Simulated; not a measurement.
# What HF and r²SCAN cost for CFGaLiO

CFGaLiO has 5 atoms, and is taken here as neutral and with spin multiplicity 2. A run at the r²SCAN-D4/def2-SVP level (83 basis functions) finished in 3.6 s, on 2 threads of an Arm Neoverse V1. Every run below took under ten seconds.

Neighbour distances include: Ga–F 1.83 Å, Ga–C 2.45 Å, Li–Ga 2.62 Å, C–O 1.20 Å. Single points, computed with an electronic-structure code. Settings: unrestricted. Each run used 2 threads of an Arm Neoverse V1.

| Method | Basis | Energy (hartree) | Wall time | Notes |
| --- | --- | --- | --- | --- |
| r²SCAN-D4 | def2-SVP (83 functions) | −2145.02699 | 3.6 s | no search from other starts |
| HF | STO-3G (38 functions) | −2117.58283 | 5.1 s |  |

No cost ratio is given, since the runs differ in settings. ⟨S²⟩ of the unrestricted determinant reaches 1.80, against 0.75 for a pure spin state.

The r²SCAN-D4/def2-SVP run was launched with `dft run input.yaml --threads 2 --pin off --max-ram 4350MiB --events-out events.jsonl --progress --plain --runs-dir runs`.

Each time is the wall time of a single run on a host shared with other jobs, which makes it rough. The program was a development build of December 2026, and later builds may differ in speed. Unless noted, its times include a search for a lower state from other starts. Results belong to these settings; their convergence is not shown here.
